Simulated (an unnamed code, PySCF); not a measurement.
# The cost of calculations on AlSiH5O3

AlSiH5O3 has 10 atoms, and is taken here as neutral and with spin multiplicity 1. A run at the CCSD(T)/def2-QZVPP level (448 basis functions) finished in 20 s in the unnamed code, on one NVIDIA H100 GPU and 4 threads of an AMD EPYC 7R13 (Zen 3).

Neighbour distances: Si–O 1.65 Å, Al–O 1.69 Å, Si–H 1.49 to 1.50 Å, O–H 0.96 Å. Single points, computed with the unnamed code. Each one ran with one NVIDIA H100 GPU and 4 threads of an AMD EPYC 7R13 (Zen 3).

| Method | Basis | Energy (hartree) | Dipole (D) | Wall time | Notes |
| --- | --- | --- | --- | --- | --- |
| LDA | def2-TZVPP | −757.08890 | 1.24 | 2.8 s | also forces |
| PBE-D4 | def2-TZVPP | −760.41217 | 1.26 | 3.9 s | also forces |
| B97M-V | def2-TZVPP | −760.74007 | 1.37 | 3.8 s | also forces |
| r²SCAN-D4 | def2-TZVPP | −760.78444 | 1.28 | 3.6 s | also forces |
| B3LYP-D4 | def2-TZVPP | −761.00635 | 1.24 | 4.1 s | also forces |
| PBE0-D4 | def2-TZVPP | −760.46495 | 1.24 | 3.4 s | also forces |
| ωB97M-V | def2-TZVPP | −760.84007 | 1.27 | 3.7 s | also forces |
| PBE-QIDH | def2-TZVPP | −760.26609 | – | 3.0 s |  |
| MP2 | def2-TZVPP | −759.62937 | – | 5.0 s |  |
| CCSD(T) | def2-TZVPP | −759.68664 | – | 6.7 s |  |
| CCSD(T) | def2-QZVPP (448 functions) | −759.78551 | – | 20 s |  |

No ratio to PBE-D4/def2-TZVPP is drawn for the higher levels, because of different settings or a GPU on a shared host.

Another geometry was used too. Neighbour distances: Si–O 1.62 Å, Al–O 1.68 Å, Si–H 1.49 Å, O–H 0.95 to 0.96 Å. Single points, run with the unnamed code. Settings: def2-TZVPP. Each one ran with 4 threads of an Arm Neoverse V2.

| Method | Energy (hartree) | Correlation energy (hartree) | HOMO–LUMO gap (eV) | Wall time | Notes |
| --- | --- | --- | --- | --- | --- |
| BLYP-D4 | −760.92203 | – | 5.61 | 1.9 s |  |
| RPA@PBE | −760.10264 | −1.45466 | – | 5.5 s | 13 frozen orbitals |

At the same numerical settings on the same kind of machine, RPA@PBE took about 3.0 times as long as BLYP-D4.

Another geometry was used too. Neighbour distances: Si–O 1.62 Å, Al–O 1.68 to 1.69 Å, Si–H 1.49 Å, O–H 0.96 Å. Single points, computed with PySCF 2.14.0. Settings: def2-TZVPP (247 functions); density fitting. Each one ran with 4 threads of an Intel Xeon 6975P-C (Granite Rapids).

| Method | Energy (hartree) | Correlation energy (hartree) | HOMO–LUMO gap (eV) | Dipole (D) | Notes |
| --- | --- | --- | --- | --- | --- |
| PBE-D4 | −760.41178 | – | 5.75 | 1.28 |  |
| r²SCAN-D4 | −760.78502 | – | 6.60 | 1.30 |  |
| B3LYP-D4 | −761.00676 | – | 7.55 | 1.27 |  |
| B2PLYP | −760.57233 | – | – | – | 13 frozen orbitals |
| MP2 | −759.62938 | −0.91554 | – | – | 13 frozen orbitals |
| CCSD(T) | −759.68767 | −0.97383 | – | – | 13 frozen orbitals |

MP2 gives 94 % of the correlation energy of CCSD(T).

The CCSD(T)/def2-TZVPP (PySCF) run was launched with `python input.py`.

Times are wall-clock times, each measured once on a shared host, where other jobs can slow it. Other jobs may have used the GPU too. The times of the unnamed code are those of a development build of December 2026. Unless noted, its times include a search for a lower state from other starts. Results belong to these settings; their convergence is not shown here.
